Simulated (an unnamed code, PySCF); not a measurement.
# What r²SCAN and CCSD(T) cost for C8H7O

C8H7O (SMILES Cc1cccc(C#[O+])c1) has 16 atoms, and is taken here with a charge of +1 and with spin multiplicity 1. A run at the CCSD(T)/def2-SVP level (161 basis functions) finished in 65 s in the unnamed code, on 4 threads of an Arm Neoverse V1.

Neighbour distances: C–O 1.13 Å, C–C 1.39 to 1.50 Å, C–H 1.09 to 1.10 Å. Single points, run with the unnamed code. Hardware for each run: 4 threads of an Arm Neoverse V1.
- MP2 (def2-TZVPP, 377 functions; 9 frozen orbitals): 14 s; energy −383.23393 hartree, correlation energy −1.46187 hartree
- CCSD(T) (def2-SVP, 161 functions; 9 frozen orbitals): 65 s; energy −382.65091 hartree, correlation energy −1.30746 hartree

No ratio is drawn from the two times, since the runs differ in settings.

Another geometry was used too. Neighbour distances: C–O 1.13 Å, C–C 1.35 to 1.49 Å, C–H 1.08 to 1.09 Å. TDDFT calculation with polarisability, run with PySCF 2.14.0 (with in-house routines). Settings: def2-SVPD (239 functions); density fitting; PBE0 (6 singlets and 2 triplets). Result: lowest singlet excitation 3.88 eV, HOMO–LUMO gap 4.61 eV.

Neighbour distances: C–O 1.13 Å, C–C 1.35 to 1.49 Å, C–H 1.08 to 1.09 Å. Single point, computed with the unnamed code. Settings: def2-SVP (161 functions); no search from other starts. r²SCAN-D4 took 2.5 s on 4 threads of an Arm Neoverse V1. Result: energy −383.50865 hartree.

The CCSD(T)/def2-SVP run was launched with `dft run input.yaml --threads 4 --pin off --max-ram 7830MiB --events-out events.jsonl --progress --plain --runs-dir runs`.

Times are wall-clock times, each measured once on a host shared with other jobs, which makes it rough. The unnamed code was a development build of December 2026, and later builds may differ in speed. Unless noted, its times include a search for a lower state from other starts. The results hold for the settings shown, and need not be converged.
